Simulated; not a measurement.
# C2H2BMg at 2 levels of theory: results, times and hardware

C2H2BMg (SMILES B=C=[CH][Mg]) has 6 atoms, and is taken here as neutral and with spin multiplicity 2. A run at the r²SCAN-D4/def2-SVP level (70 basis functions) needed 4.5 s, on 2 threads of an Arm Neoverse N1.

Neighbour distances include: Mg–C 2.13 Å, C–C 1.32 Å, B–C 1.37 Å, C–H 1.10 Å. Single points, run with an electronic-structure code. Settings: unrestricted. Hardware for each run: 2 threads of an Arm Neoverse N1.

| Method | Basis | Energy (hartree) | Wall time | Notes |
| --- | --- | --- | --- | --- |
| r²SCAN-D4 | def2-SVP (70 functions) | −301.95252 | 4.5 s | no search from other starts |
| HF | STO-3G (26 functions) | −297.23896 | 0.60 s |  |

No ratio is drawn from the two times, since the runs differ in settings. ⟨S²⟩ of the unrestricted determinant reaches 1.44, against 0.75 for a pure spin state.

The r²SCAN-D4/def2-SVP run was launched with `dft run input.yaml --threads 2 --pin off --max-ram 4350MiB --events-out events.jsonl --progress --plain --runs-dir runs`.

Times are wall-clock times, each measured once on a shared host, where other jobs can slow it. The program was a development build of December 2026, and later builds may differ in speed. Unless noted, its times include a search for a lower state from other starts. Results belong to these settings; their convergence is not shown here.
